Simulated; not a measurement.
# The cost of calculations on AlSiNH5OCl

AlSiNH5OCl (SMILES [NH2][Al]([OH])[SiH2]Cl) has 10 atoms, and is taken here as neutral and with spin multiplicity 1. A run at the CCSD(T)/def2-TZVPP level (258 basis functions) needed 2.5 min, on 4 threads of an Arm Neoverse V1. Every run below took under five minutes.

Neighbour distances include: Si–Cl 2.08 Å, Al–Si 2.44 Å, Al–O 1.69 Å, Al–N 1.76 Å. Single points, computed with an electronic-structure code. Each one ran with 4 threads of an Arm Neoverse V1.

| Method | Basis | Energy (hartree) | Correlation energy (hartree) | HOMO–LUMO gap (eV) | Dipole (D) | Wall time | Notes |
| --- | --- | --- | --- | --- | --- | --- | --- |
| PBE-D4 | def2-TZVPP (258 functions) | −1124.73073 | – | 4.78 | 2.76 | 2.7 s | also forces |
| r²SCAN-D4 | def2-TZVPP (258 functions) | −1125.20130 | – | 5.29 | 2.84 | 5.5 s | also forces |
| B3LYP-D4 | def2-TZVPP (258 functions) | −1125.42562 | – | 6.52 | 2.82 | 5.5 s | also forces |
| PBE0-D4 | def2-TZVPP (258 functions) | −1124.82286 | – | 6.93 | – | 3.7 s |  |
| ωB97X-V | def2-TZVPP (258 functions) | −1125.15180 | – | 11.20 | – | 9.0 s |  |
| B2PLYP | def2-TZVPP (258 functions) | −1124.89279 | – | – | – | 6.0 s | 17 frozen orbitals |
| MP2 | def2-QZVPP (474 functions) | −1123.77140 | −0.91223 | – | – | 21 s | 17 frozen orbitals |
| CCSD(T) | def2-TZVPP (258 functions) | −1123.74553 | −0.92203 | – | – | 2.5 min | 17 frozen orbitals |

On like hardware and at like settings, r²SCAN-D4/def2-TZVPP took about 2.0 times as long as PBE-D4/def2-TZVPP, and B3LYP-D4/def2-TZVPP about 2.0 times. No ratio to PBE-D4/def2-TZVPP is drawn for the other higher levels, since the runs differ in settings.

The CCSD(T)/def2-TZVPP run was launched with `dft run in.yaml --threads 4 --pin off --events-out ev --progress --plain --max-ram 10444MiB`.

Each time is the wall time of a single run on a host shared with other jobs, which makes it rough. The times of the program are those of a development build of December 2026. Unless noted, its times include a search for a lower state from other starts. Results belong to these settings; their convergence is not shown here.
